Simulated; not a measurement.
# ScBr3: results and run times by method

ScBr3 has 4 atoms, and is taken here with a charge of +1 and with spin multiplicity 2. A run at the PBE0-D4/def2-TZVP level (189 basis functions) finished in 16 s, on 4 threads of an AMD EPYC 7R43 (Zen 3), building on an earlier run.

Neighbour distances: Br–Br 2.99 Å, Sc–Br 2.33 to 2.49 Å. Single points, run with an electronic-structure code. Settings: def2-TZVP (189 functions); unrestricted; no search from other starts; started from an earlier run. Hardware for each run: 4 threads of an AMD EPYC 7R43 (Zen 3).
- PBE-D4: 8.0 s; energy −8481.69155 hartree
- PBE0-D4: 16 s; energy −8481.97760 hartree

No cost ratio is given, because of a start from an earlier run.

The PBE0-D4 run was launched with `dft run in.yaml --threads 4 --pin off --events-out ev --progress --plain --max-ram 3916MiB`.

Each time is the wall time of a single run on a host shared with other jobs, which makes it rough. The times of the program are those of a development build of December 2026. Results belong to these settings; their convergence is not shown here.
